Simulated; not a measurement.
Sn29H36: results and run times by method

Sn29H36 has 65 atoms, and is taken here as neutral and with spin multiplicity 1. A run at the MP2/def2-SVP level (934 basis functions) needed 33 s, on one NVIDIA H100 GPU and 11 threads of an AMD EPYC 7R13 (Zen 3), building on an earlier run.

Neighbour distances: Sn–Sn 2.82 to 2.83 Å, Sn–H 1.74 to 1.75 Å. Single points, run with an electronic-structure code. Settings: def2-SVP (934 functions); no search from other starts; core potential; started from an earlier run. Hardware for each run: one NVIDIA H100 GPU and 11 threads of an AMD EPYC 7R13 (Zen 3).

Method     Energy (hartree)  Correlation energy (hartree)  HOMO–LUMO gap (eV)  Dipole (D)  Wall time  Notes
PBE-D4     −6237.00043       –                             2.63                –           7.5 s      density fitting
r²SCAN-D4  −6239.37054       –                             2.99                0.04        12 s       density fitting; also forces
PBE0-D4    −6237.34550       –                             4.11                0.04        20 s       density fitting; also forces
MP2        −6211.87793       −3.27738                      –                   –           33 s       116 frozen orbitals

No ratio to PBE-D4 is drawn for r²SCAN-D4, PBE0-D4 or MP2, since the runs differ in settings.

The MP2 run was launched with:
    dft run in.yaml --threads 11 --pin off --events-out ev --progress --plain --max-ram 174080MiB --backend cuda --devices 0, --max-vram 75GiB

Each time is the wall time of a single run on a shared host, where other jobs can slow it. The program was a development build of December 2026, and later builds may differ in speed. The results hold for the settings shown, and need not be converged.
